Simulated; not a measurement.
# Timings for Al46GeO72: r²SCAN and HSE06

The system is a supercell of composition Al46GeO72 with a charge of +1 per cell. A run at the HSE06 level (119 atoms, 1×1×1 shifted k mesh) took 85 s, on one NVIDIA GB300 GPU and 8 threads of an Arm Neoverse V2.

Cell: 119 atoms, edges of 9.548, 9.548 and 13.014 Å, angles of 90°, 90° and 120°, 8.63 Å³ per atom. Single points with forces, populations and analysis of states, run with an electronic-structure code. Settings: a 1×1×1 shifted k mesh; spin-polarised; symmetry off. Hardware for each run: one NVIDIA GB300 GPU and 8 threads of an Arm Neoverse V2.

| Method | Basis | Gap (eV) | Largest force (eV/Å) | Net moment (μB) | Wall time |
| --- | --- | --- | --- | --- | --- |
| r²SCAN | PAW, 500 eV | 0.24 | 0.562 | 3.00 | 12 s |
| HSE06 | PAW, 420 eV | 0.99 | 1.398 | 3.00 | 85 s |

No ratio is drawn from the two times, since the runs differ in settings. The forces show that the atoms are well away from equilibrium.

The HSE06 run was launched with `dft run in.yaml --threads 8 --pin off --max-ram 118750MiB --runs-dir r --events-out ev --progress --plain --backend cuda --devices 0,`.

Each time is the wall time of a single run on a host shared with other jobs, which makes it rough. Other jobs may have used the GPU too. The times of the program are those of a development build of December 2026. With spin, its times can include a search for a lower state. Gaps lie between the cell's highest filled and lowest empty level on the k mesh. The 1×1×1 mesh is coarse, and a denser one would cost more. The results hold for the settings shown, and need not be converged.
